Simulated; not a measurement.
# How long does PBE0 take for Si6PO16?

The system is a supercell of composition Si6PO16 with a charge of −2 per cell. A run at the PBE0 level (23 atoms, 1×1×1 shifted k mesh) finished in 53 s, on 8 threads of an Arm Neoverse V1, building on an earlier run. Every run below took under a minute.

Cell: 23 atoms, edges of 8.726, 8.726 and 7.186 Å, angles of 65.7°, 65.7° and 48.6°, 15.93 Å³ per atom. Single points with forces, computed with an electronic-structure code. Settings: a 1×1×1 shifted k mesh; spin-polarised; total moment held. Each one ran with 8 threads of an Arm Neoverse V2.

| Method | Basis | Gap (eV) | Largest force (eV/Å) | Net moment (μB) | Wall time |
| --- | --- | --- | --- | --- | --- |
| LDA | PAW (an earlier set), 420 eV | 0.05 | 0.814 | 1.00 | 3.6 s |
| PBE | PAW (an earlier set), 550 eV | 0.06 | 0.025 | 1.00 | 6.8 s |
| r²SCAN | PAW (an earlier set), 500 eV | 0.09 | 0.853 | 1.00 | 8.8 s |

No ratio to PBE is drawn for r²SCAN, since the runs differ in settings.

Cell: 23 atoms, edges of 8.726, 8.726 and 7.186 Å, angles of 65.7°, 65.7° and 48.6°, 15.93 Å³ per atom. Its atoms' positions may differ from those above. Single points with forces, run with an electronic-structure code. Settings: plane waves to 420 eV with PAW (an earlier set); a 1×1×1 shifted k mesh; spin-polarised; total moment held. Each one ran with 8 threads of an Arm Neoverse V1.

| Method | Gap (eV) | Largest force (eV/Å) | Net moment (μB) | Wall time | Notes |
| --- | --- | --- | --- | --- | --- |
| PBE | 0.15 | 7.828 | 1.00 | 4.2 s |  |
| PBE0 | 1.54 | 8.280 | 1.00 | 53 s | started from an earlier run |

No ratio is drawn from the two times, since the runs differ in settings. From PBE to PBE0 the gap goes from 0.15 to 1.54 eV. At one k point in this cell, the results of PBE0 may be off. The forces show that the atoms are well away from equilibrium.

The PBE0 run was launched with `dft run input.yaml --threads 8 --pin off --max-ram 19783MiB --backend cpu --events-out ev --progress --plain --runs-dir out`.

Each time is the wall time of a single run on a host shared with other jobs, which makes it rough. The program was a development build of December 2026, and later builds may differ in speed. With spin, its times can include a search for a lower state. Gaps lie between the cell's highest filled and lowest empty level on the k mesh. The 1×1×1 mesh is coarse, and a denser one would cost more. Results belong to these settings; their convergence is not shown here.
